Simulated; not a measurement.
# GaSi2H4F at 2 levels of theory: results, times and hardware

GaSi2H4F (SMILES F[Si-]([SiH3])[GaH+]) has 8 atoms, and is taken here as neutral and with spin multiplicity 1. A run at the r²SCAN-D4/def2-SVP level (102 basis functions) needed 0.96 s, on 2 threads of an Intel Xeon 6975P-C (Granite Rapids).

Neighbour distances include: Ga–Si 2.51 Å, Si–Si 2.37 Å, Si–F 1.73 Å, Ga–H 1.87 Å. Single points, run with an electronic-structure code. Each one ran with 2 threads of an Intel Xeon 6975P-C (Granite Rapids).

| Method | Basis | Energy (hartree) | HOMO–LUMO gap (eV) | Wall time | Notes |
| --- | --- | --- | --- | --- | --- |
| r²SCAN-D4 | def2-SVP (102 functions) | −2605.44163 | 2.36 | 0.96 s | no search from other starts |
| HF | STO-3G (45 functions) | −2572.30280 | – | 0.52 s |  |

No cost ratio is given, since the runs differ in settings.

The r²SCAN-D4/def2-SVP run was launched with `dft run input.yaml --threads 2 --pin off --max-ram 4350MiB --events-out events.jsonl --progress --plain --runs-dir runs`.

Times are wall-clock times, each measured once on a shared host, where other jobs can slow it. The program was a development build of December 2026, and later builds may differ in speed. Unless noted, its times include a search for a lower state from other starts. Results belong to these settings; their convergence is not shown here.
